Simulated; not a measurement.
# WH4ClF: results and run times by method

WH4ClF has 7 atoms, and is taken here as neutral and with spin multiplicity 1. A geometry optimisation at the BHLYP-D4/def2-SVP level (84 basis functions) took 70 s, on 1 thread of an Arm Neoverse V1. Every run below took under five minutes.

Neighbour distances at the start: W–Cl 2.23 Å, W–H 1.67 to 1.72 Å, F–H 0.92 Å. No bond of normal length joins WH3Cl and HF, which come within 2.03 Å. Geometry optimisation, run with an electronic-structure code. Settings: def2-SVP (84 functions); core potential. BHLYP-D4 took 70 s on 1 thread of an Arm Neoverse V1. Result: energy −629.06434 hartree, dipole 2.20 D.

Neighbour distances at the start: W–Cl 2.22 Å, W–H 1.68 to 1.71 Å, F–H 0.93 Å. No bond of normal length joins WH3Cl and HF, which come within 1.95 Å. Geometry optimisation, computed with an electronic-structure code. Settings: def2-SVP (84 functions); core potential. r²SCAN-D4 took 81 s on 2 threads of an Arm Neoverse V2. Result: energy −629.27681 hartree, dipole 1.89 D.

The BHLYP-D4 run was launched with `dft run input.yaml --threads 1 --pin off --max-ram 2048MiB --backend cpu --events-out ev --progress --plain --runs-dir out`.

Each time is the wall time of a single run on a shared host, where other jobs can slow it. The times of the program are those of a development build of December 2026. Unless noted, its times include a search for a lower state from other starts. Results belong to these settings; their convergence is not shown here.
